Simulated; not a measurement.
# What r²SCAN and CCSD(T) cost for C4H6FGeN

C4H6FGeN (SMILES Fc1cc[nH][c]1[GeH3]) has 13 atoms, and is taken here as neutral and with spin multiplicity 1. A run at the CCSD(T)/def2-SVP level (146 basis functions) took 58 s, on 2 threads of an Arm Neoverse V2. Every run below took under a minute.

Neighbour distances include: Ge–C 1.93 Å, C–F 1.33 Å, C–N 1.36 to 1.38 Å, C–C 1.38 to 1.41 Å. Single points, run with an electronic-structure code. Each one ran with 2 threads of an Arm Neoverse V2.

| Method | Basis | Energy (hartree) | Correlation energy (hartree) | Wall time | Notes |
| --- | --- | --- | --- | --- | --- |
| MP2 | def2-TZVPP (318 functions) | −2385.65120 | −1.34515 | 13 s | 15 frozen orbitals |
| CCSD(T) | def2-SVP (146 functions) | −2384.86388 | −1.17649 | 58 s | 15 frozen orbitals |

No ratio is drawn from the two times, since the runs differ in settings.

Another geometry was used too. Neighbour distances include: Ge–C 1.93 Å, C–F 1.34 Å, C–N 1.35 to 1.37 Å, C–C 1.37 to 1.40 Å. Single point, computed with an electronic-structure code. Settings: def2-SVP (146 functions); no search from other starts. r²SCAN-D4 took 3.6 s on 2 threads of an Arm Neoverse V2. Result: energy −2386.94640 hartree, HOMO–LUMO gap 5.18 eV.

The CCSD(T)/def2-SVP run was launched with `dft run input.yaml --threads 2 --pin off --max-ram 5220MiB --events-out events.jsonl --progress --plain --runs-dir runs`.

Times are wall-clock times, each measured once on a host shared with other jobs, which makes it rough. The program was a development build of December 2026, and later builds may differ in speed. Unless noted, its times include a search for a lower state from other starts. The results hold for the settings shown, and need not be converged.
